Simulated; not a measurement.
What HF and r²SCAN cost for C3H11NSSi2

C3H11NSSi2 (SMILES C=C[SiH2]S[SiH2]NC) has 18 atoms, and is taken here as neutral and with spin multiplicity 1. A run at the r²SCAN-D4/def2-SVP level (165 basis functions) needed 2.8 s, on 4 threads of an Arm Neoverse V1. Every run below took under ten seconds.

Neighbour distances include: Si–S 2.15 Å, Si–N 1.70 Å, Si–C 1.88 Å, C–N 1.44 Å. Single points, run with an electronic-structure code. Each one ran with 4 threads of an Arm Neoverse V1.

Method     Basis                     Energy (hartree)  Wall time  Notes
r²SCAN-D4  def2-SVP (165 functions)  −1152.28637       2.8 s      no search from other starts
HF         STO-3G (58 functions)     −1136.77152       0.28 s

No ratio is drawn from the two times, since the runs differ in settings.

The r²SCAN-D4/def2-SVP run was launched with:
    dft run input.yaml --threads 4 --pin off --max-ram 7830MiB --events-out events.jsonl --progress --plain --runs-dir runs

Each time is the wall time of a single run on a host shared with other jobs, which makes it rough. The times of the program are those of a development build of December 2026. Unless noted, its times include a search for a lower state from other starts. Results belong to these settings; their convergence is not shown here.
